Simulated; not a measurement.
Timings for C4H6N2O2S: HF and r²SCAN

C4H6N2O2S (SMILES Cc1nc[nH]c1[SH](=O)=O) has 15 atoms, and is taken here as neutral and with spin multiplicity 1. A run at the r²SCAN-D4/def2-SVP level (160 basis functions) needed 2.4 s, on 4 threads of an Arm Neoverse V1.

Neighbour distances include: S–O 1.43 to 1.44 Å, C–S 1.75 Å, C–N 1.31 to 1.37 Å, C–C 1.38 to 1.48 Å. Single points, run with an electronic-structure code. Hardware for each run: 4 threads of an Arm Neoverse V1.

Method     Basis                     Energy (hartree)  Wall time  Notes
r²SCAN-D4  def2-SVP (160 functions)  −813.41978        2.4 s      no search from other starts
HF         STO-3G (55 functions)     −801.00453        0.24 s

No ratio is drawn from the two times, since the runs differ in settings.

The r²SCAN-D4/def2-SVP run was launched with:
    dft run input.yaml --threads 4 --pin off --max-ram 7830MiB --events-out events.jsonl --progress --plain --runs-dir runs

Each time is the wall time of a single run on a host shared with other jobs, which makes it rough. The program was a development build of December 2026, and later builds may differ in speed. Unless noted, its times include a search for a lower state from other starts. The results hold for the settings shown, and need not be converged.
